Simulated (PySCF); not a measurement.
# Timings for C4H3Br2FO: HCTH407 and PBE0

C4H3Br2FO (SMILES C=COC(F)=C(Br)Br) has 11 atoms, and is taken here as neutral and with spin multiplicity 1. A TDDFT calculation at the PBE0/def2-SVPD level (232 basis functions) took 52 s in PySCF, on 1 thread of an Intel Xeon Platinum 8488C (Sapphire Rapids).

Neighbour distances include: C–Br 1.88 Å, C–F 1.34 Å, C–O 1.32 to 1.38 Å, C–C 1.32 to 1.34 Å. TDDFT calculations with polarisability, run with PySCF 2.14.0 (with in-house routines). Settings: def2-SVPD (232 functions); density fitting. Hardware for each run: 1 thread of an Intel Xeon Platinum 8488C (Sapphire Rapids).

| Method | Lowest singlet excitation (eV) | HOMO–LUMO gap (eV) | Wall time | Notes |
| --- | --- | --- | --- | --- |
| HCTH407 | 3.91 | 3.72 | 71 s | 1 singlet and 2 triplets |
| PBE0 | 4.45 | 5.75 | 52 s | 6 singlets and 2 triplets |

No cost ratio is given, since the runs differ in settings.

Times are wall-clock times, each measured once on a shared host, where other jobs can slow it. Results belong to these settings; their convergence is not shown here.
